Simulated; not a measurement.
# CH2AlKSi: results and run times by method

CH2AlKSi has 6 atoms, and is taken here as neutral and with spin multiplicity 1. A run at the r²SCAN-D4/def2-SVP level (84 basis functions) took 1.1 s, on 2 threads of an Intel Xeon Platinum 8581C (Emerald Rapids). Every run below took under ten seconds.

Neighbour distances include: K–Al 3.05 Å, Al–Si 2.80 Å, Si–C 1.72 Å, Al–C 1.98 Å. Single points, run with an electronic-structure code. Hardware for each run: 2 threads of an Intel Xeon Platinum 8581C (Emerald Rapids).

| Method | Basis | Energy (hartree) | Wall time | Notes |
| --- | --- | --- | --- | --- |
| r²SCAN-D4 | def2-SVP (84 functions) | −1170.59572 | 1.1 s | no search from other starts |
| HF | STO-3G (38 functions) | −1155.98714 | 0.12 s |  |

No ratio is drawn from the two times, since the runs differ in settings.

The r²SCAN-D4/def2-SVP run was launched with `dft run input.yaml --threads 2 --pin off --max-ram 4350MiB --events-out events.jsonl --progress --plain --runs-dir runs`.

Each time is the wall time of a single run on a host shared with other jobs, which makes it rough. The times of the program are those of a development build of December 2026. Unless noted, its times include a search for a lower state from other starts. Results belong to these settings; their convergence is not shown here.
